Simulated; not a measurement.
# What PBE and CCSDT(Q) cost for SiH2O2

SiH2O2 has 5 atoms, and is taken here as neutral and with spin multiplicity 3, which need not be its ground state. A run at the CCSDT(Q)/cc-pVDZ level (56 basis functions) took 27 s, on one NVIDIA H100 GPU and 2 threads of an AMD EPYC 7R13 (Zen 3).

Neighbour distances: Si–O 1.65 Å, Si–H 1.49 Å. Single points, run with an electronic-structure code. Settings: cc-pVDZ (56 functions); unrestricted.

| Method | Energy (hartree) | Correlation energy (hartree) | Wall time | Hardware | Notes |
| --- | --- | --- | --- | --- | --- |
| PBE | −440.72552 | – | 12 s | 1 thread, AMD EPYC 7R13 (Zen 3) |  |
| r²SCAN | −440.94450 | – | 20 s | 1 thread, AMD EPYC 7R13 (Zen 3) |  |
| HF | −439.79098 | – | 2.9 s | 1 thread, AMD EPYC 7R13 (Zen 3) |  |
| B3LYP | −441.05989 | – | 5.5 s | 1 thread, AMD EPYC 7R13 (Zen 3) |  |
| PBE0 | −440.75749 | – | 5.5 s | 1 thread, AMD EPYC 7R13 (Zen 3) |  |
| ωB97M-V | −440.97374 | – | 19 s | 1 thread, AMD EPYC 7R13 (Zen 3) |  |
| B2PLYP | −440.78603 | – | 10 s | 1 thread, AMD EPYC 7R13 (Zen 3) | 7 frozen orbitals |
| RPA@PBE | −440.40651 | −0.67335 | 23 s | 1 thread, AMD EPYC 7R13 (Zen 3) | 7 frozen orbitals |
| CCSD(T) | −440.21241 | −0.42143 | 8.5 s | 1 thread, AMD EPYC 7R13 (Zen 3) | 7 frozen orbitals |
| CCSDT(Q) | −440.21449 | −0.42351 | 27 s | 1 × NVIDIA H100 + 2 threads, AMD EPYC 7R13 (Zen 3) | 7 frozen orbitals |

No ratio to PBE is drawn for the higher levels, because of different hardware or searches for a lower state. CCSDT(Q) lies 2.08 millihartree below CCSD(T).

The CCSDT(Q) run was launched with `dft run in.yaml --threads 2 --pin off --events-out ev --progress --plain --max-ram 24576MiB --backend cuda --devices 0, --max-vram 18GiB`.

Times are wall-clock times, each measured once on a shared host, where other jobs can slow it. Other jobs may have used the GPU too. The program was a development build of December 2026, and later builds may differ in speed. Unless noted, its times include a search for a lower state from other starts. Results belong to these settings; their convergence is not shown here.
